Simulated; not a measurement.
C3H8Cl3GeN: results and run times by method

C3H8Cl3GeN has 16 atoms, and is taken here with a charge of +1 and with spin multiplicity 2. A run at the CCSD(T)/def2-TZVPP level (410 basis functions) finished in 5.2 min, on one NVIDIA H100 GPU and 5 threads of an AMD EPYC 7R13 (Zen 3).

Neighbour distances include: Ge–Cl 2.13 to 2.15 Å, Ge–N 1.79 Å, C–N 1.46 Å, C–C 1.52 Å. Single points, computed with an electronic-structure code. Settings: unrestricted. Each one ran with one NVIDIA H100 GPU and 5 threads of an AMD EPYC 7R13 (Zen 3).

Method     Basis                       Energy (hartree)  Correlation energy (hartree)  Wall time  Notes
PBE-D4     def2-TZVPP (410 functions)  −3630.32821       –                             29 s
r²SCAN-D4  def2-TZVPP (410 functions)  −3631.22570       –                             26 s
B3LYP-D4   def2-TZVPP (410 functions)  −3631.53272       –                             15 s
PBE0-D4    def2-TZVPP (410 functions)  −3630.50903       –                             14 s
ωB97M-V    def2-TZVPP (410 functions)  −3631.14555       –                             20 s
B2PLYP     def2-TZVPP (410 functions)  −3630.49906       –                             17 s       28 frozen orbitals
MP2        def2-QZVPP (767 functions)  −3628.48685       −1.86041                      29 s       28 frozen orbitals
CCSD(T)    def2-TZVPP (410 functions)  −3628.18752       −1.64942                      5.2 min    28 frozen orbitals

No ratio to PBE-D4/def2-TZVPP is drawn for the higher levels, because of different settings or searches for a lower state. A busy host probably lengthened several of these runs.

The CCSD(T)/def2-TZVPP run was launched with:
    dft run in.yaml --threads 5 --pin off --events-out ev --progress --plain --max-ram 66560MiB --backend cuda --devices 0, --max-vram 37GiB

Each time is the wall time of a single run on a shared host, where other jobs can slow it. Other jobs may have used the GPU too. The times of the program are those of a development build of December 2026. Unless noted, its times include a search for a lower state from other starts. The results hold for the settings shown, and need not be converged.
